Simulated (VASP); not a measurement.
# The cost of calculations on CaMg2H24O12Cl6

The system is a periodic cell of composition CaMg2H24O12Cl6. A run at the r²SCAN level (45 atoms, 3×3×3 k mesh) needed 4.9 min in VASP, on one NVIDIA H100 GPU and 1 MPI rank on an AMD EPYC 7R13 (Zen 3). Every run below took under ten minutes.

Cell: 45 atoms, space group R-3, edges of 8.375 Å, angles of 75.5°, 11.98 Å³ per atom. Single points with forces, stress and field gradients, run with VASP 6.6.1. Settings: plane waves to 520 eV with PAW (Ca_sv, Cl, H, Mg, O); no spin polarisation.
- PBE (4×4×4 mesh): 9.5 min with 4 MPI ranks on an Intel Xeon Platinum 8375C (Ice Lake); gap 4.98 eV, pressure −0.6 GPa, largest force 0.176 eV/Å
- r²SCAN (3×3×3 mesh): 4.9 min on one NVIDIA H100 GPU and 1 MPI rank on an AMD EPYC 7R13 (Zen 3); gap 5.57 eV, pressure −2.9 GPa, largest force 0.511 eV/Å

No ratio is drawn from the two times, since the runs differ in hardware and settings. The time of r²SCAN includes a first step with PBE, which took 97 s.

Each step of the r²SCAN run was launched with `mpirun -np 1 vasp_std > vasp.out`.

Each time is the wall time of a single run on a host shared with other jobs, which makes it rough. Other jobs may have used the GPU too. Gaps are read on the k mesh, which can miss the band edges. The results hold for the settings shown, and need not be converged.
